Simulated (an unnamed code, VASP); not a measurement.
# The cost of calculations on Ca2Mg4O6

The system is an interface cell of composition Ca2Mg4O6. A run at the HSE06 level (12 atoms, 4×4×1 k mesh) finished in the unnamed code, on one NVIDIA GB300 GPU and 8 threads of an Arm Neoverse V2.

Cell: 12 atoms, edges of 3.371, 3.371 and 12.704 Å, angles of 90°. Single points with forces, populations and analysis of states, computed with the unnamed code. Settings: a 4×4×1 k mesh; no spin polarisation. Each run used one NVIDIA GB300 GPU and 8 threads of an Arm Neoverse V2.

| Method | Basis | Gap (eV) | Largest force (eV/Å) |
| --- | --- | --- | --- |
| r²SCAN | PAW, 500 eV | 4.11 | 0.140 |
| HSE06 | PAW, 420 eV | 4.86 | 0.133 |

The cell is the same as above. Single points with forces and stress, run with VASP 6.6.1. Settings: no spin polarisation.

| Method | Basis | k mesh | Gap (eV) | Largest force (eV/Å) | Wall time | Hardware | Notes |
| --- | --- | --- | --- | --- | --- | --- | --- |
| PBEsol | PAW (Ca_sv, Mg, O), 520 eV | 6×6×1 | 3.24 | 0.055 | 71 s | 1 MPI rank, Intel Xeon Platinum 8488C (Sapphire Rapids) | also fields on a grid |
| r²SCAN | PAW (Ca_sv, Mg, O), 580 eV | 4×4×1 | 4.08 | 0.244 | 3.1 min | 1 MPI rank, Intel Xeon Platinum 8488C (Sapphire Rapids) |  |
| HSE06 | PAW (Ca_sv, Mg, O), 520 eV | 4×4×1 | 4.82 | 0.182 | 78 min | 1 MPI rank, Intel Xeon (Emerald Rapids) | PRECFOCK = Fast |

No ratio to PBEsol is drawn for r²SCAN or HSE06, since the runs differ in hardware or settings. The times of r²SCAN and HSE06 include a first step with PBE, which took 46 s and 3.0 min. A busy host probably lengthened the runs of PBEsol, r²SCAN and HSE06.

Each step of the HSE06 (VASP) run was launched with `mpirun -np 1 vasp_std > vasp.out`.

Each time is the wall time of a single run on a shared host, where other jobs can slow it. The unnamed code was a development build of December 2026. Gaps lie between the cell's highest filled and lowest empty level on the k mesh. Results belong to these settings; their convergence is not shown here.
